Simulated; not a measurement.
# The cost of calculations on GaSiNH6S

GaSiNH6S has 10 atoms, and is taken here with a charge of +1 and with spin multiplicity 2. A run at the CCSD(T)/def2-TZVPP level (247 basis functions) finished in 64 s, on one NVIDIA H100 GPU and 2 threads of an AMD EPYC 7R13 (Zen 3). Every run below took under five minutes.

Neighbour distances include: Ga–S 2.70 Å, Ga–Si 2.35 Å, Si–S 2.28 Å, Si–N 1.70 Å. Single points, run with an electronic-structure code. Settings: unrestricted.

| Method | Basis | Energy (hartree) | Correlation energy (hartree) | Wall time | Hardware | Notes |
| --- | --- | --- | --- | --- | --- | --- |
| PBE-D4 | def2-TZVPP (247 functions) | −2670.00801 | – | 13 s | 2 threads, AMD EPYC 7R13 (Zen 3) |  |
| r²SCAN-D4 | def2-TZVPP (247 functions) | −2670.59041 | – | 23 s | 2 threads, AMD EPYC 7R13 (Zen 3) |  |
| B3LYP-D4 | def2-TZVPP (247 functions) | −2670.78507 | – | 22 s | 2 threads, AMD EPYC 7R13 (Zen 3) |  |
| PBE0-D4 | def2-TZVPP (247 functions) | −2670.10694 | – | 19 s | 2 threads, AMD EPYC 7R13 (Zen 3) |  |
| ωB97M-V | def2-TZVPP (247 functions) | −2670.49332 | – | 48 s | 2 threads, AMD EPYC 7R13 (Zen 3) |  |
| B2PLYP | def2-TZVPP (247 functions) | −2670.01468 | – | 31 s | 2 threads, AMD EPYC 7R13 (Zen 3) | 20 frozen orbitals |
| MP2 | def2-QZVPP (466 functions) | −2668.52852 | −1.01150 | 38 s | 1 × NVIDIA H100 + 2 threads, AMD EPYC 7R13 (Zen 3) | 20 frozen orbitals |
| CCSD(T) | def2-TZVPP (247 functions) | −2668.25678 | −0.80398 | 64 s | 1 × NVIDIA H100 + 2 threads, AMD EPYC 7R13 (Zen 3) | 20 frozen orbitals |

No ratio to PBE-D4/def2-TZVPP is drawn for the higher levels, because of different hardware or settings or searches for a lower state. A busy host probably lengthened the runs of MP2/def2-QZVPP and CCSD(T)/def2-TZVPP.

The CCSD(T)/def2-TZVPP run was launched with `dft run in.yaml --threads 2 --pin off --events-out ev --progress --plain --max-ram 32768MiB --backend cuda --devices 0, --max-vram 18GiB`.

Times are wall-clock times, each measured once on a host shared with other jobs, which makes it rough. Other jobs may have used the GPU too. The times of the program are those of a development build of December 2026. Unless noted, its times include a search for a lower state from other starts. Results belong to these settings; their convergence is not shown here.
